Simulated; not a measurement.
# What r²SCAN0 and r²SCANh cost for C2H3Br3

C2H3Br3 (SMILES CC(Br)(Br)Br) has 8 atoms, and is taken here as neutral and with spin multiplicity 3, which need not be its ground state. A run at the r²SCANh-D3(BJ)-ATM/pcseg-2 level (231 basis functions) finished in 4.4 min, on 2 threads of an AMD EPYC 7R13 (Zen 3).

Neighbour distances: C–Br 1.94 Å, C–C 1.51 Å, C–H 1.09 Å. Single point with forces, run with an electronic-structure code. Settings: pcseg-2 (231 functions); unrestricted. r²SCANh-D3(BJ)-ATM took 4.4 min on 2 threads of an AMD EPYC 7R13 (Zen 3). Result: energy −7800.36606 hartree, dipole 1.68 D.

Another geometry was used too. Neighbour distances: C–Br 1.86 to 2.08 Å, C–C 1.54 Å, C–H 1.05 to 1.16 Å. The geometry need not be a minimum. Single point, computed with an electronic-structure code. Settings: def2-TZVP (224 functions); unrestricted. r²SCAN0 took 1.9 min on 2 threads of an AMD EPYC 7R13 (Zen 3). Result: energy −7800.23738 hartree.

The r²SCANh-D3(BJ)-ATM/pcseg-2 run was launched with `dft run in.yaml --threads 2 --pin off --events-out ev --progress --plain --max-ram 32768MiB --backend cpu`.

Each time is the wall time of a single run on a host shared with other jobs, which makes it rough. The times of the program are those of a development build of December 2026. Unless noted, its times include a search for a lower state from other starts. Results belong to these settings; their convergence is not shown here.
